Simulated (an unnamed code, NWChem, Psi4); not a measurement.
How long does CCSD(T) take for HF?

HF has 2 atoms, and is taken here as neutral and with spin multiplicity 1. A run at the CCSD(T)/def2-QZVPP level (87 basis functions) needed 1.2 s in the unnamed code, on 1 thread of an Arm Neoverse V1.

Neighbour distances: F–H 0.92 Å. The geometry need not be a minimum. Single points, run with the unnamed code.

Method         Basis                      Energy (hartree)  Correlation energy (hartree)  HOMO–LUMO gap (eV)  Wall time  Hardware                         Notes
BLYP           cc-pVDZ (19 functions)     −100.41910        –                             –                   0.15 s     1 thread, Arm Neoverse V1
PBE            cc-pVDZ (19 functions)     −100.33528        –                             9.18                0.15 s     1 thread, Arm Neoverse V1
r²SCAN         cc-pVDZ (19 functions)     −100.39366        –                             –                   0.48 s     1 thread, Arm Neoverse V1
HF             cc-pVDZ (19 functions)     −100.01929        –                             –                   0.06 s     1 thread, Arm Neoverse V1        unrestricted
B3LYP          cc-pVDZ (19 functions)     −100.43550        –                             –                   0.18 s     1 thread, Arm Neoverse V1
PBE0           cc-pVDZ (19 functions)     −100.34112        –                             12.67               0.15 s     1 thread, Arm Neoverse V1
ωB97M-V        cc-pVDZ (19 functions)     −100.40559        –                             16.86               0.51 s     1 thread, Arm Neoverse V1
B2PLYP         cc-pVDZ (19 functions)     −100.36401        –                             –                   0.21 s     1 thread, Arm Neoverse V1        1 frozen orbital
MP2            pcseg-2 (44 functions)     −100.32488        −0.26421                      –                   0.06 s     1 thread, AMD EPYC 9B45 (Zen 5)  1 frozen orbital
RPA@PBE        cc-pVDZ (19 functions)     −100.30757        −0.29159                      –                   0.21 s     1 thread, Arm Neoverse V1        1 frozen orbital
MRCISD+Q(2,5)  cc-pVDZ (19 functions)     −100.22991        –                             –                   0.72 s     1 thread, Arm Neoverse V1
CCSD(T)        cc-pVDZ (19 functions)     −100.22816        −0.20887                      –                   0.15 s     1 thread, Arm Neoverse V1        1 frozen orbital
CCSD(T)        def2-QZVPP (87 functions)  −100.37481        −0.30477                      –                   1.2 s      1 thread, Arm Neoverse V1        1 frozen orbital
BCCD(T)        cc-pVDZ (19 functions)     −100.22816        −0.20887                      –                   0.18 s     1 thread, Arm Neoverse V1        1 frozen orbital
CCSDT          cc-pVDZ (19 functions)     −100.22828        −0.20901                      –                   0.24 s     1 thread, AMD EPYC 9B45 (Zen 5)  1 frozen orbital; density fitting; also forces
CCSDT(Q)       cc-pVDZ (19 functions)     −100.22866        −0.20937                      –                   0.45 s     1 thread, Arm Neoverse V1        1 frozen orbital
CCSDTQ         cc-pVDZ (19 functions)     −100.22864        −0.20935                      –                   2.7 s      1 thread, Arm Neoverse V1        1 frozen orbital
full CI        cc-pVDZ (19 functions)     −100.22865        –                             –                   7.5 s      1 thread, Arm Neoverse V1        1 frozen orbital

With matching settings and hardware, full CI/cc-pVDZ took about 2.7 times as long as CCSDTQ/cc-pVDZ. CCSDTQ/cc-pVDZ lies 0.48 millihartree below CCSD(T)/cc-pVDZ.

Neighbour distances at the start: F–H 0.92 Å. Geometry optimisations, run with the unnamed code.

Method     Basis                      Energy (hartree)  Correlation energy (hartree)  Dipole (D)  Wall time  Hardware                                                Notes
PBE-D4     def2-TZVPP (45 functions)  −100.39357        –                             1.81        2.0 s      1 thread, Arm Neoverse N1
r²SCAN-D4  def2-TZVPP (45 functions)  −100.44667        –                             1.84        3.1 s      1 thread, Arm Neoverse N1
B3LYP-D4   def2-TZVPP (45 functions)  −100.49284        –                             1.85        1.9 s      1 thread, Arm Neoverse N1
B2PLYP     def2-TZVPP (45 functions)  −100.43758        –                             –           4.4 s      1 thread, Arm Neoverse N1                               1 frozen orbital
MP2        def2-TZVPP (45 functions)  −100.33585        −0.27056                      –           1.5 s      1 thread, Arm Neoverse N1                               1 frozen orbital
CCSD(T)    cc-pV(T+d)Z                −100.33836        −0.28036                      –           1.4 s      2 threads, Intel Xeon Platinum 8488C (Sapphire Rapids)  1 frozen orbital

No ratio to PBE-D4/def2-TZVPP is drawn for the higher levels, because of different hardware or settings or possibly different numbers of steps.

Neighbour distances: F–H 0.92 Å. Single points, computed with Psi4 1.11. Settings: cc-pVTZ (44 functions). Each run used 1 thread of an Intel Xeon 6975P-C (Granite Rapids).

Method      Energy (hartree)  Correlation energy (hartree)  HOMO–LUMO gap (eV)  Dipole (D)  Notes
PBE         −100.38371        –                             9.30                1.78
r²SCAN      −100.43857        –                             10.96               1.82        also forces
HF          −100.05786        –                             21.37               1.95
ωB97M-V     −100.45090        –                             16.61               1.81
DSD-PBEP86  −100.35699        –                             –                   –           1 frozen orbital; density fitting for correlation
MP2         −100.32978        −0.27192                      –                   –           1 frozen orbital
MP3         −100.32994        −0.27207                      –                   –           1 frozen orbital
CCSD(T)     −100.33835        −0.28048                      –                   –           1 frozen orbital

No ratio to PBE is drawn for the higher levels, because of different settings or a very short run. MP2 gives 97 % of the correlation energy of CCSD(T). A busy host probably lengthened the run of CCSD(T).

The geometry is the same as just above. Single points, computed with NWChem 7.3.0. Settings: cc-pVTZ (44 functions). Each run used 1 thread of an Intel Xeon Platinum 8375C (Ice Lake).

Method   Energy (hartree)  Correlation energy (hartree)  HOMO–LUMO gap (eV)  Dipole (D)  Notes
PBE      −100.38371        –                             9.30                1.78        also forces
r²SCAN   −100.43857        –                             10.96               1.82        also forces
HF       −100.05786        –                             21.37               1.95        also forces
B3LYP    −100.48357        –                             –                   –           also forces
B2PLYP   −100.42924        –                             –                   –           1 frozen orbital
MP2      −100.32978        −0.27192                      –                   –           1 frozen orbital; also forces
MP3      −100.32994        −0.27207                      –                   –           1 frozen orbital
CCSD(T)  −100.33835        −0.28048                      –                   –           1 frozen orbital

MP2 gives 97 % of the correlation energy of CCSD(T).

The CCSD(T)/def2-QZVPP run was launched with:
    dft run in.yaml --threads 1 --pin off --events-out ev --progress --plain --max-ram 2393MiB

Each time is the wall time of a single run on a shared host, where other jobs can slow it. The unnamed code was a development build of December 2026, and later builds may differ in speed. Unless noted, its times include a search for a lower state from other starts. Results belong to these settings; their convergence is not shown here.
